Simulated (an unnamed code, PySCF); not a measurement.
# Timings for C4H6F2O2Si: r²SCAN, CCSD(T) and more

C4H6F2O2Si (SMILES O=C(O)[SiH](F)CC=CF) has 15 atoms, and is taken here as neutral and with spin multiplicity 1. A run at the CCSD(T)/def2-SVP level (160 basis functions) took 19 s in the unnamed code, on 4 threads of an AMD EPYC 9R45 (Zen 5).

Neighbour distances include: Si–F 1.63 Å, Si–C 1.86 to 1.92 Å, C–F 1.33 Å, C–O 1.21 to 1.34 Å. Single points, run with the unnamed code. Each run used 4 threads of an AMD EPYC 9R45 (Zen 5).

| Method | Basis | Energy (hartree) | Correlation energy (hartree) | Wall time | Notes |
| --- | --- | --- | --- | --- | --- |
| MP2 | def2-TZVPP (374 functions) | −794.50612 | −1.71724 | 4.5 s | 13 frozen orbitals |
| CCSD(T) | def2-SVP (160 functions) | −793.51081 | −1.44243 | 19 s | 13 frozen orbitals |

No ratio is drawn from the two times, since the runs differ in settings.

Another geometry was used too. Neighbour distances include: Si–F 1.62 Å, Si–C 1.90 to 1.92 Å, C–F 1.35 Å, C–O 1.20 to 1.34 Å. NMR calculation with field gradients, computed with PySCF 2.14.0 (with in-house routines). Settings: pcSseg-1 (190 functions); density fitting; PBE0. Result: mean C shielding 70.8 ppm, mean H shielding 26.93 ppm, HOMO–LUMO gap 6.19 eV.

Neighbour distances include: Si–F 1.62 Å, Si–C 1.90 to 1.92 Å, C–F 1.35 Å, C–O 1.20 to 1.34 Å. Single point, run with the unnamed code. Settings: def2-SVP (160 functions); no search from other starts. r²SCAN-D4 took 0.82 s on 4 threads of an AMD EPYC 9R45 (Zen 5). Result: energy −794.96154 hartree.

The CCSD(T)/def2-SVP run was launched with `dft run input.yaml --threads 4 --pin off --max-ram 7830MiB --events-out events.jsonl --progress --plain --runs-dir runs`.

Each time is the wall time of a single run on a host shared with other jobs, which makes it rough. The times of the unnamed code are those of a development build of December 2026. Unless noted, its times include a search for a lower state from other starts. The results hold for the settings shown, and need not be converged.
